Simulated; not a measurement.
# Si3Te2: results and run times by method

Si3Te2 has 5 atoms, and is taken here as neutral and with spin multiplicity 3, which need not be its ground state. A run at the PBE0/def2-SVPD level (142 basis functions) needed 46 s, on 4 threads of an Arm Neoverse V2.

Neighbour distances: Si–Te 2.65 to 2.76 Å, Si–Si 2.56 Å. Single point with forces, computed with an electronic-structure code. Settings: def2-SVPD (142 functions); unrestricted; core potential. PBE0 took 46 s on 4 threads of an Arm Neoverse V2. Result: energy −1403.89859 hartree, dipole 0.56 D.

The starting geometry is the same as above. Geometry optimisation, computed with an electronic-structure code. Settings: def2-SVP (106 functions); unrestricted; no search from other starts; core potential. PBE-D4 took 22 s on 4 threads of an Arm Neoverse V2. Result: energy −1403.85123 hartree, dipole 0.36 D.

The PBE0/def2-SVPD run was launched with `dft run in.yaml --threads 4 --pin off --events-out ev --progress --plain --max-ram 4787MiB`.

Each time is the wall time of a single run on a host shared with other jobs, which makes it rough. The times of the program are those of a development build of December 2026. Unless noted, its times include a search for a lower state from other starts. Results belong to these settings; their convergence is not shown here.
